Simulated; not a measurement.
What PBE and CCSD(T) cost for Al2H4

Al2H4 has 6 atoms, and is taken here with a charge of −1 and with spin multiplicity 4, which need not be its ground state. A run at the CCSD(T)/def2-TZVPPD level (164 basis functions) took 18 s, on 4 threads of an Arm Neoverse V1, building on an earlier run.

Neighbour distances: Al–Al 2.94 Å, Al–H 1.62 Å. Single points, run with an electronic-structure code. Settings: unrestricted; started from an earlier run. Each one ran with 4 threads of an Arm Neoverse V1.

Method     Basis                        Energy (hartree)  Correlation energy (hartree)  Wall time  Notes
PBE-D4     def2-TZVPD (122 functions)   −486.91735        –                             1.2 s      no search from other starts
revPBE-D4  def2-TZVPD (122 functions)   −487.10825        –                             1.2 s      no search from other starts
r²SCAN-D4  def2-TZVPD (122 functions)   −487.14518        –                             2.9 s      no search from other starts
BHLYP-D4   def2-TZVPD (122 functions)   −487.19236        –                             1.6 s      no search from other starts
LC-ωPBE    def2-TZVPD (122 functions)   −487.03217        –                             1.4 s      no search from other starts
PBE0-D4    def2-TZVPD (122 functions)   −486.96654        –                             1.8 s
B2PLYP     def2-TZVPD (122 functions)   −486.94098        –                             1.9 s      10 frozen orbitals; no search from other starts
MP2        def2-TZVPD (122 functions)   −486.25301        −0.14506                      0.60 s     10 frozen orbitals; no search from other starts
RPA@PBE    def2-TZVPD (122 functions)   −486.43912        −0.36650                      1.6 s      10 frozen orbitals; no search from other starts
CCSD(T)    def2-TZVPPD (164 functions)  −486.31119        −0.20244                      18 s       10 frozen orbitals; no search from other starts

No ratio to PBE-D4/def2-TZVPD is drawn for the higher levels, because of different settings or a start from an earlier run. The highest filled level lies above zero in at least one run, where the extra charge is then held only by the finite basis.

The CCSD(T)/def2-TZVPPD run was launched with:
    dft run in.yaml --threads 4 --pin off --events-out ev --progress --plain --max-ram 3916MiB

Each time is the wall time of a single run on a host shared with other jobs, which makes it rough. The times of the program are those of a development build of December 2026. Unless noted, its times include a search for a lower state from other starts. The results hold for the settings shown, and need not be converged.
